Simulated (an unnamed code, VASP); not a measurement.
# The cost of calculations on NbS2Br2

The system is a crystal of composition NbS2Br2. A relaxation of cell and atoms at the r²SCAN+rVV10 level (10 atoms, 12×12×2 k mesh) needed 91 s in the unnamed code, on 4 threads of an Arm Neoverse V2.

Starting cell: 10 atoms, space group P6_3/mmc, edges of 3.261, 3.261 and 23.956 Å, angles of 90°, 90° and 120°, 22.07 Å³ per atom. Relaxation of cell and atoms, computed with the unnamed code. Further output: fields on a grid. Settings: plane waves to 500 eV with PAW; a 12×12×2 k mesh; no spin polarisation. r²SCAN+rVV10 took 91 s on 4 threads of an Arm Neoverse V2. Result: relaxed volume 22.62 Å³/atom, no gap.

The cell is the same as at the start above. Single point with forces and stress, run with VASP 6.6.1. Settings: plane waves to 500 eV with PAW (Br, Nb_sv, S); a 6×6×2 k mesh; no spin polarisation; PBEsol, with 1 MPI rank on an Intel Xeon Platinum 8481C (Sapphire Rapids). Result: no gap, pressure −0.2 GPa, largest force 0.202 eV/Å.

The r²SCAN+rVV10 run was launched with `dft run input.yaml --threads 4 --pin off --max-ram 4608MiB --backend cpu --events-out ev --progress --plain --runs-dir out`.

Each time is the wall time of a single run on a shared host, where other jobs can slow it. The unnamed code was a development build of December 2026, and later builds may differ in speed. Results belong to these settings; their convergence is not shown here.
